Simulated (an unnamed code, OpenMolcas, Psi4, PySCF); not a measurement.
# How long does CCSD(T) take for YCl3?

YCl3 (SMILES [Cl][Y]([Cl])[Cl]) has 4 atoms, and is taken here as neutral and with spin multiplicity 1. A run at the CCSD(T)/def2-TZVPP level (182 basis functions) needed 11 s in the unnamed code, on 4 threads of an Intel Xeon 6975P-C (Granite Rapids).

Neighbour distances: Y–Cl 2.43 Å. Single points, computed with the unnamed code. Settings: core potential. Each run used 4 threads of an Intel Xeon 6975P-C (Granite Rapids).

| Method | Basis | Energy (hartree) | Correlation energy (hartree) | HOMO–LUMO gap (eV) | Wall time | Notes |
| --- | --- | --- | --- | --- | --- | --- |
| BLYP-D4 | def2-TZVPP (182 functions) | −1419.20309 | – | 3.91 | 0.70 s |  |
| revPBE-D4 | def2-TZVPP (182 functions) | −1419.01769 | – | 4.19 | 0.70 s |  |
| B97M-V | def2-TZVPP (182 functions) | −1418.89603 | – | 4.69 | 2.2 s |  |
| r²SCAN-D4 | def2-TZVPP (182 functions) | −1419.16672 | – | 4.85 | 1.7 s | also forces |
| CAM-B3LYP-D4 | def2-TZVPP (182 functions) | −1419.24957 | – | 8.37 | 1.4 s |  |
| HSE06-D4 | def2-TZVPP (182 functions) | −1418.75192 | – | 5.49 | 1.1 s |  |
| PBE0-D4 | def2-TZVPP (182 functions) | −1418.77629 | – | 6.26 | 1.1 s |  |
| B2PLYP | def2-TZVPP (182 functions) | −1418.77165 | – | – | 1.9 s | 15 frozen orbitals |
| MP2 | def2-QZVPP (291 functions) | −1417.67980 | −0.91645 | – | 2.9 s | 15 frozen orbitals |
| RPA@PBE | def2-TZVPP (182 functions) | −1417.95400 | −1.28568 | – | 1.6 s | 15 frozen orbitals |
| CCSD(T) | def2-TZVPP (182 functions) | −1417.61108 | −0.88890 | – | 11 s | 15 frozen orbitals |

On like hardware and at like settings, B2PLYP/def2-TZVPP took about 0.86 times as long as B97M-V/def2-TZVPP, RPA@PBE/def2-TZVPP about 0.73 times and CCSD(T)/def2-TZVPP about 4.8 times. A ratio under one can come from fewer iterations or a quieter host. No ratio to B97M-V/def2-TZVPP is drawn for MP2/def2-QZVPP, since the runs differ in settings.

Neighbour distances: Y–Cl 2.43 Å. Single points, computed with Psi4 1.11. Settings: def2-SVP (85 functions); core potential.

| Method | Energy (hartree) | Correlation energy (hartree) | HOMO–LUMO gap (eV) | Notes |
| --- | --- | --- | --- | --- |
| PBE | −1418.19340 | – | 3.99 |  |
| r²SCAN | −1418.69551 | – | 4.76 |  |
| HF | −1416.24945 | – | 11.92 |  |
| PBE0 | −1418.29739 | – | 6.15 |  |
| B2PLYP | −1418.21595 | – | – | 15 frozen orbitals; density fitting for correlation |
| MP2 | −1416.80540 | −0.55596 | – | 15 frozen orbitals |
| MP3 | −1416.83963 | −0.59019 | – | 15 frozen orbitals |
| CCSD(T) | −1416.85644 | −0.60699 | – | 15 frozen orbitals |

No ratio to PBE is drawn for the higher levels, since the runs differ in hardware or settings. MP2 gives 92 % of the correlation energy of CCSD(T).

The geometry is the same as just above. Single points, computed with PySCF 2.14.0. Settings: def2-SVP (85 functions); core potential. Each run used 1 thread of an Arm Neoverse V2.

| Method | Energy (hartree) | Correlation energy (hartree) | HOMO–LUMO gap (eV) | Notes |
| --- | --- | --- | --- | --- |
| PBE | −1418.19340 | – | 3.99 |  |
| r²SCAN | −1418.69573 | – | 4.76 |  |
| PBE0 | −1418.29738 | – | 6.15 |  |
| B2PLYP | −1418.21590 | – | – | 15 frozen orbitals |
| CCSD(T) | −1416.85644 | −0.60699 | – | 15 frozen orbitals |

The geometry is the same as just above. Single points, run with OpenMolcas 26.06. Settings: def2-SVP (85 functions); core potential. Hardware for each run: 1 thread of an Arm Neoverse V2.

| Method | Energy (hartree) | Correlation energy (hartree) | HOMO–LUMO gap (eV) | Notes |
| --- | --- | --- | --- | --- |
| PBE | −1418.19340 | – | 3.99 | also forces |
| r²SCAN | −1418.69568 | – | 4.76 | also forces |
| HF | −1416.24945 | – | 11.92 | also forces |
| PBE0 | −1418.29739 | – | 6.15 | also forces |
| B2PLYP | −1418.21591 | – | – | 15 frozen orbitals |
| MP2 | −1416.80540 | −0.55596 | – | 15 frozen orbitals |
| CCSD(T) | −1416.85644 | −0.60699 | – | 15 frozen orbitals |

MP2 gives 92 % of the correlation energy of CCSD(T).

The CCSD(T)/def2-TZVPP run was launched with `dft run in.yaml --threads 4 --pin off --events-out ev --progress --plain --max-ram 10444MiB`.

Each time is the wall time of a single run on a host shared with other jobs, which makes it rough. The unnamed code was a development build of December 2026, and later builds may differ in speed. Unless noted, its times include a search for a lower state from other starts. The results hold for the settings shown, and need not be converged.
